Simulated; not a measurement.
# How long does B2PLYP take for CAlB?

CAlB has 3 atoms, and is taken here with a charge of +1 and with spin multiplicity 2. A run at the B2PLYP/def2-QZVPP level (184 basis functions) took 40 s, on 1 thread of an Arm Neoverse V2. Every run below took under five minutes.

Neighbour distances: Al–C 1.95 Å, Al–B 2.32 Å. Single points, computed with an electronic-structure code. Settings: def2-QZVPP (184 functions); unrestricted. Each run used 1 thread of an Arm Neoverse V2.

| Method | Energy (hartree) | Wall time | Notes |
| --- | --- | --- | --- |
| BLYP | −304.76042 | 77 s |  |
| PBE | −304.53235 | 64 s |  |
| B97M-V | −304.70827 | 2.1 min |  |
| r²SCAN | −304.69449 | 78 s |  |
| HF | −303.96286 | 28 s |  |
| B3LYP | −304.78186 | 49 s |  |
| PBE0 | −304.55421 | 44 s |  |
| ωB97M-V | −304.70422 | 2.0 min |  |
| B2PLYP | −304.57288 | 40 s | 7 frozen orbitals |

No ratio to PBE is drawn for the higher levels, because of searches for a lower state. ⟨S²⟩ of the unrestricted determinant reaches 2.73, against 0.75 for a pure spin state.

The B2PLYP run was launched with `dft run in.yaml --threads 1 --pin off --events-out ev --progress --plain --max-ram 2393MiB`.

Each time is the wall time of a single run on a shared host, where other jobs can slow it. The times of the program are those of a development build of December 2026. Unless noted, its times include a search for a lower state from other starts. The results hold for the settings shown, and need not be converged.
